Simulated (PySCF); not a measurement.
# Timings for C8H7Cl: PBE and PBE0

C8H7Cl has 16 atoms, and is taken here as neutral and with spin multiplicity 1. An NMR calculation at the PBE0/6-31++G** level (208 basis functions) finished in 17 s in PySCF, on 1 thread of an AMD EPYC 9R45 (Zen 5).

Neighbour distances: C–Cl 1.77 Å, C–C 1.35 to 1.63 Å, C–H 1.09 to 1.10 Å. NMR calculations, computed with PySCF 2.14.0 (with in-house routines). Settings: density fitting. Each run used 1 thread of an AMD EPYC 9R45 (Zen 5).

| Method | Basis | Mean C shielding (ppm) | Mean H shielding (ppm) | HOMO–LUMO gap (eV) | Wall time | Notes |
| --- | --- | --- | --- | --- | --- | --- |
| PBE | pcSseg-1 (195 functions) | 79.7 | 26.41 | 4.70 | 13 s | continuum solvent, acetone |
| PBE0 | 6-31++G** (208 functions) | 103.1 | 26.71 | 6.57 | 17 s |  |

No ratio is drawn from the two times, since the runs differ in settings.

Times are wall-clock times, each measured once on a host shared with other jobs, which makes it rough. The results hold for the settings shown, and need not be converged.
